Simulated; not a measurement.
# The cost of calculations on WB12

WB12 has 13 atoms, and is taken here as neutral and with spin multiplicity 5, which need not be its ground state. A run at the MP2/def2-SVP level (200 basis functions) took 11 s, on 4 threads of an Arm Neoverse V2, building on an earlier run. Every run below took under five minutes.

Neighbour distances: W–B 2.04 to 2.25 Å, B–B 1.63 to 2.02 Å. Single points, computed with an electronic-structure code. Settings: unrestricted; no search from other starts; core potential; started from an earlier run. Each run used 4 threads of an Arm Neoverse V2.

| Method | Basis | Energy (hartree) | Correlation energy (hartree) | Wall time | Notes |
| --- | --- | --- | --- | --- | --- |
| PBE-D4 | def2-TZVP (412 functions) | −364.69468 | – | 23 s |  |
| r²SCAN-D4 | def2-TZVP (412 functions) | −364.93374 | – | 49 s |  |
| PBE0-D4 | def2-TZVP (412 functions) | −364.65918 | – | 56 s |  |
| r²SCAN0-D4 | def2-TZVP (412 functions) | −364.83150 | – | 3.8 min |  |
| B2PLYP | def2-TZVP (412 functions) | −364.59513 | – | 67 s | 12 frozen orbitals |
| MP2 | def2-SVP (200 functions) | −363.25783 | −1.42728 | 11 s | 12 frozen orbitals |

No ratio to PBE-D4/def2-TZVP is drawn for the higher levels, because of different settings or a start from an earlier run. ⟨S²⟩ of the unrestricted determinant reaches 6.47, against 6.00 for a pure spin state.

The MP2/def2-SVP run was launched with `dft run in.yaml --threads 4 --pin off --events-out ev --progress --plain --max-ram 6963MiB`.

Times are wall-clock times, each measured once on a host shared with other jobs, which makes it rough. The times of the program are those of a development build of December 2026. Results belong to these settings; their convergence is not shown here.
